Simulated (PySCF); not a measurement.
# Timings for C2H4F2Se: B97-2, PBE0 and more

C2H4F2Se (SMILES FC(F)C[SeH]) has 9 atoms, and is taken here as neutral and with spin multiplicity 1. An NMR calculation at the PBE0/pcSseg-1 level (129 basis functions) finished in 9.0 s in PySCF, on 1 thread of an Arm Neoverse V2.

Neighbour distances include: C–Se 1.96 Å, C–F 1.35 to 1.36 Å, C–C 1.52 Å, Se–H 1.45 Å. NMR calculations with field gradients, computed with PySCF 2.14.0 (with in-house routines). Settings: density fitting. Hardware for each run: 1 thread of an Arm Neoverse V2.

| Method | Basis | Mean C shielding (ppm) | Mean H shielding (ppm) | HOMO–LUMO gap (eV) | Wall time |
| --- | --- | --- | --- | --- | --- |
| B97-2 | 6-31G (71 functions) | 126.1 | 29.95 | 6.72 | 5.3 s |
| PBE0 | pcSseg-1 (129 functions) | 108.8 | 28.36 | 6.89 | 9.0 s |
| X3LYP | pcSseg-1 (129 functions) | 101.8 | 28.48 | 6.50 | 15 s |

No ratio to B97-2/6-31G is drawn for PBE0/pcSseg-1 or X3LYP/pcSseg-1, since the runs differ in settings.

Times are wall-clock times, each measured once on a shared host, where other jobs can slow it. Results belong to these settings; their convergence is not shown here.
